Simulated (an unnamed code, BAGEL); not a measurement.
# The cost of calculations on CH4SZn

CH4SZn (SMILES C[S][ZnH]) has 7 atoms, and is taken here as neutral and with spin multiplicity 3, which need not be its ground state. A run at the r²SCAN-D4/def2-SVP level (83 basis functions) finished in 18 s in the unnamed code, on 1 thread of an AMD EPYC (Zen 3). Every run below took under a minute.

Neighbour distances: Zn–S 2.23 Å, C–S 1.83 Å, Zn–H 1.51 Å, C–H 1.09 Å. Single point, computed with the unnamed code. Settings: def2-SVP (83 functions); unrestricted; no search from other starts. r²SCAN-D4 took 18 s on 1 thread of an AMD EPYC (Zen 3). Result: energy −2217.46906 hartree.

Another geometry was used too. Neighbour distances: Zn–S 2.23 Å, C–S 1.83 Å, Zn–H 1.51 Å, C–H 1.08 to 1.09 Å. Single point, run with BAGEL 1.2.2. Settings: cc-pVDZ (95 functions); unrestricted; density fitting with qzvpp-jkfit. HF took 6.6 s on 1 thread of an Arm Neoverse V2. Result: energy −2215.45664 hartree, dipole 5.83 D.

The r²SCAN-D4/def2-SVP run was launched with `dft run input.yaml --threads 1 --pin off --max-ram 2610MiB --events-out events.jsonl --progress --plain --runs-dir runs`.

Each time is the wall time of a single run on a shared host, where other jobs can slow it. The unnamed code was a development build of December 2026, and later builds may differ in speed. The results hold for the settings shown, and need not be converged.
